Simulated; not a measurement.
# AuAl: results and run times by method

The system is a crystal of composition AuAl. A relaxation of cell and atoms at the r²SCAN level (8 atoms, 4×6×3 k mesh) needed 42 s, on 2 threads of an AMD EPYC 9R45 (Zen 5).

Starting cell: 8 atoms, space group P2_1/m, edges of 6.325, 3.329 and 6.400 Å, angles of 90°, 93.1° and 90°, 16.82 Å³ per atom. Relaxations of cell and atoms, run with an electronic-structure code. Settings: no spin polarisation.

| Method | Basis | k mesh | Relaxed volume (Å³/atom) | Gap (eV) | Wall time | Hardware | Notes |
| --- | --- | --- | --- | --- | --- | --- | --- |
| PBE | PAW, 420 eV | 6×10×6 | 17.59 | none | 1.8 min | 4 threads, Arm Neoverse V1 | also fields on a grid |
| r²SCAN | PAW (an earlier set), 500 eV | 4×6×3 | 17.13 | none | 42 s | 2 threads, AMD EPYC 9R45 (Zen 5) |  |

No ratio is drawn from the two times, since the runs differ in hardware and settings.

The r²SCAN run was launched with `dft run input.yaml --threads 2 --pin off --max-ram 5632MiB --backend cpu --events-out ev --progress --plain --runs-dir out`.

Times are wall-clock times, each measured once on a host shared with other jobs, which makes it rough. The times of the program are those of a development build of December 2026. Results belong to these settings; their convergence is not shown here.
